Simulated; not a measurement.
# LiAu4Se4O12Cl4 at 2 levels of theory: results, times and hardware

The system is a periodic cell of composition LiAu4Se4O12Cl4. A run at the r²SCAN level (25 atoms, 7×4×3 k mesh) finished in 22 min, on 2 threads of an Intel Xeon at 2.5 GHz (Skylake/Cascade Lake).

Cell: 25 atoms, space group P1, edges of 4.761, 10.080 and 11.069 Å, angles of 80.5°, 83.9° and 88.2°, 20.83 Å³ per atom. Single points with forces, stress, populations and field gradients, computed with an electronic-structure code. Settings: a 7×4×3 k mesh; no spin polarisation. Each run used 2 threads of an Intel Xeon at 2.5 GHz (Skylake/Cascade Lake).
- PBE (plane waves to 420 eV with PAW): 14 min; no gap, pressure −0.7 GPa, largest force 0.324 eV/Å
- r²SCAN (plane waves to 500 eV with PAW): 22 min; no gap, pressure −3.8 GPa, largest force 1.167 eV/Å

No ratio is drawn from the two times, since the runs differ in settings.

The r²SCAN run was launched with `dft run input.yaml --threads 2 --pin off --max-ram 5120MiB --backend cpu --events-out ev --progress --plain --runs-dir out`.

Times are wall-clock times, each measured once on a shared host, where other jobs can slow it. The program was a development build of December 2026, and later builds may differ in speed. Results belong to these settings; their convergence is not shown here.
